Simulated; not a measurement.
# Timings for ReTeS: PBE and r²SCAN

The system is a crystal of composition ReTeS. A relaxation of cell and atoms at the r²SCAN level (12 atoms, 6×6×6 k mesh) needed 8.3 min, on 1 thread of an Arm Neoverse V1. Every run below took under ten minutes.

Starting cell: 12 atoms, space group F-43m, edges of 7.173 Å, angles of 60°, 21.75 Å³ per atom. Relaxations of cell and atoms, run with an electronic-structure code. Settings: a 6×6×6 k mesh; no spin polarisation. Hardware for each run: 1 thread of an Arm Neoverse V1.

| Method | Basis | Relaxed volume (Å³/atom) | Gap (eV) | Wall time |
| --- | --- | --- | --- | --- |
| PBE | PAW, 420 eV | 21.99 | 0.08 | 4.7 min |
| r²SCAN | PAW, 500 eV | 21.69 | 0.25 | 8.3 min |

No ratio is drawn from the two times, since the runs differ in settings.

The r²SCAN run was launched with `dft run input.yaml --threads 1 --pin off --max-ram 2560MiB --backend cpu --events-out ev --progress --plain --runs-dir out`.

Times are wall-clock times, each measured once on a host shared with other jobs, which makes it rough. The program was a development build of December 2026, and later builds may differ in speed. Gaps are read on the k mesh, which can miss the band edges. Results belong to these settings; their convergence is not shown here.
